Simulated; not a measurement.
# The cost of calculations on C8H16O2

C8H16O2 has 26 atoms, and is taken here with a charge of +1 and with spin multiplicity 2. A run at the r²SCAN50-D3(BJ)/x2c-TZVPPall level (534 basis functions) took 9.0 s, on one NVIDIA H100 GPU and 4 threads of an AMD EPYC 7R13 (Zen 3). Every run below took under ten seconds.

Neighbour distances: C–O 1.20 to 1.44 Å, C–C 1.50 to 1.52 Å, C–H 1.09 to 1.10 Å. Single point, computed with an electronic-structure code. Settings: x2c-TZVPPall (534 functions); unrestricted. r²SCAN50-D3(BJ) took 9.0 s on one NVIDIA H100 GPU and 4 threads of an AMD EPYC 7R13 (Zen 3). Result: energy −464.65783 hartree.

Another geometry was used too. Neighbour distances: C–O 1.23 to 1.45 Å, C–C 1.30 to 1.69 Å, C–H 0.94 to 1.34 Å. No bond of normal length joins C8H15O2 and H, which come within 1.36 Å. The geometry need not be a minimum. Single point, run with an electronic-structure code. Settings: cc-pVTZ-DK (524 functions); unrestricted; no search from other starts. B3LYP5 took 9.0 s on one NVIDIA H100 GPU and 4 threads of an AMD EPYC 7R13 (Zen 3). Result: energy −464.44828 hartree.

The r²SCAN50-D3(BJ)/x2c-TZVPPall run was launched with `dft run in.yaml --threads 4 --pin off --events-out ev --progress --plain --max-ram 66560MiB --backend cuda --devices 0, --max-vram 37GiB`.

Each time is the wall time of a single run on a host shared with other jobs, which makes it rough. Other jobs may have used the GPU too. The times of the program are those of a development build of December 2026. Unless noted, its times include a search for a lower state from other starts. Results belong to these settings; their convergence is not shown here.
